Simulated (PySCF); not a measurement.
# C10H14F4O2Si4: results and run times by method

C10H14F4O2Si4 (SMILES C[Si](O)(F)C#C[Si](C)(F)C#C[Si](C)(F)C#C[Si](C)(O)F) has 34 atoms, and is taken here as neutral and with spin multiplicity 1. An NMR calculation at the PBE0/6-31G* level (324 basis functions) finished in 3.0 min in PySCF, on 1 thread of an Arm Neoverse V2. Every run below took under five minutes.

Neighbour distances include: Si–F 1.61 to 1.64 Å, Si–O 1.61 to 1.62 Å, Si–C 1.85 to 1.89 Å, C–C 1.21 Å. NMR calculation, run with PySCF 2.14.0 (with in-house routines). Settings: 6-31G* (324 functions); density fitting. PBE0 took 3.0 min on 1 thread of an Arm Neoverse V2. Result: mean C shielding 134.1 ppm, mean H shielding 31.66 ppm, HOMO–LUMO gap 6.64 eV.

The geometry is the same as above. Single point, computed with PySCF 2.14.0 (with in-house routines). Settings: 6-31G* (324 functions); density fitting. HSE06 took 3.0 min on 1 thread of an Arm Neoverse V2. Result: energy −2096.14158 hartree, HOMO–LUMO gap 5.87 eV, dipole 2.44 D.

Each time is the wall time of a single run on a shared host, where other jobs can slow it. Results belong to these settings; their convergence is not shown here.
